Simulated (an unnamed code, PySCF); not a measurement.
# The cost of calculations on C2HF3O

C2HF3O has 7 atoms, and is taken here with a charge of +1 and with spin multiplicity 2. A run at the MP2/6-311++G(2d,2p) level (172 basis functions) finished in 75 s in PySCF, on 1 thread of an Arm Neoverse V1.

Neighbour distances: C–F 1.32 to 1.33 Å, C–O 1.37 to 1.42 Å, C–C 1.45 Å, C–H 1.09 Å. Single points, computed with PySCF 2.14.0. Settings: unrestricted. Each run used 1 thread of an Arm Neoverse V1.

| Method | Basis | Energy (hartree) | Correlation energy (hartree) | Wall time | Notes |
| --- | --- | --- | --- | --- | --- |
| B2PLYP | aug-cc-pVDZ (147 functions) | −450.79318 | – | 2.8 min | 6 frozen orbitals |
| MP2 | 6-311++G(2d,2p) (172 functions) | −450.29422 | −1.15510 | 75 s | 6 frozen orbitals |

No cost ratio is given, since the runs differ in settings.

The geometry is the same as above. Single point, computed with the unnamed code. Settings: 6-31G* (92 functions); unrestricted B3LYP. Result: energy −451.06641 hartree.

The MP2/6-311++G(2d,2p) run was launched with `OMP_NUM_THREADS=1 python run.py`.

Times are wall-clock times, each measured once on a shared host, where other jobs can slow it. Results belong to these settings; their convergence is not shown here.
